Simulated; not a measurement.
# GaPH6O3: results and run times by method

GaPH6O3 (SMILES [OH][Ga-]([OH])([OH])[PH3+]) has 11 atoms, and is taken here as neutral and with spin multiplicity 1. A run at the CCSD(T)/def2-TZVPP level (267 basis functions) took 6.9 min, on 8 threads of an AMD EPYC.

Neighbour distances: Ga–P 2.58 Å, Ga–O 1.80 Å, P–H 1.41 Å, O–H 0.96 Å. Single points, run with an electronic-structure code. Each run used 8 threads of an AMD EPYC.

| Method | Basis | Energy (hartree) | Correlation energy (hartree) | HOMO–LUMO gap (eV) | Dipole (D) | Wall time | Notes |
| --- | --- | --- | --- | --- | --- | --- | --- |
| BLYP-D4 | def2-TZVPP (267 functions) | −2495.74013 | – | 5.38 | – | 8.5 s |  |
| revPBE-D4 | def2-TZVPP (267 functions) | −2495.43475 | – | 5.45 | – | 7.0 s |  |
| B97M-V | def2-TZVPP (267 functions) | −2495.16477 | – | 5.98 | – | 15 s |  |
| r²SCAN-D4 | def2-TZVPP (267 functions) | −2495.55475 | – | 6.05 | 3.19 | 11 s | also forces |
| HSE06-D4 | def2-TZVPP (267 functions) | −2495.05921 | – | 7.10 | – | 12 s |  |
| LC-ωPBE | def2-TZVPP (267 functions) | −2495.22095 | – | 12.82 | – | 13 s |  |
| PBE0-D4 | def2-TZVPP (267 functions) | −2495.07740 | – | 7.88 | – | 8.5 s |  |
| B2PLYP | def2-TZVPP (267 functions) | −2495.06690 | – | – | – | 12 s | 17 frozen orbitals |
| MP2 | def2-QZVPP (510 functions) | −2493.79640 | −1.45116 | – | – | 36 s | 17 frozen orbitals |
| RPA@PBE | def2-TZVPP (267 functions) | −2493.96491 | −1.77073 | – | – | 12 s | 17 frozen orbitals |
| CCSD(T) | def2-TZVPP (267 functions) | −2493.47924 | −1.19604 | – | – | 6.9 min | 17 frozen orbitals |

With matching settings and hardware, B2PLYP/def2-TZVPP took about 0.76 times as long as B97M-V/def2-TZVPP, RPA@PBE/def2-TZVPP about 0.80 times and CCSD(T)/def2-TZVPP about 27 times. A ratio under one can come from fewer iterations or a quieter host. No ratio to B97M-V/def2-TZVPP is drawn for HSE06-D4/def2-TZVPP, LC-ωPBE/def2-TZVPP or MP2/def2-QZVPP, because of different settings or possibly different loads on the hosts.

The CCSD(T)/def2-TZVPP run was launched with `dft run in.yaml --threads 8 --pin off --events-out ev --progress --plain --max-ram 20889MiB`.

Each time is the wall time of a single run on a shared host, where other jobs can slow it. The program was a development build of December 2026, and later builds may differ in speed. Unless noted, its times include a search for a lower state from other starts. The results hold for the settings shown, and need not be converged.
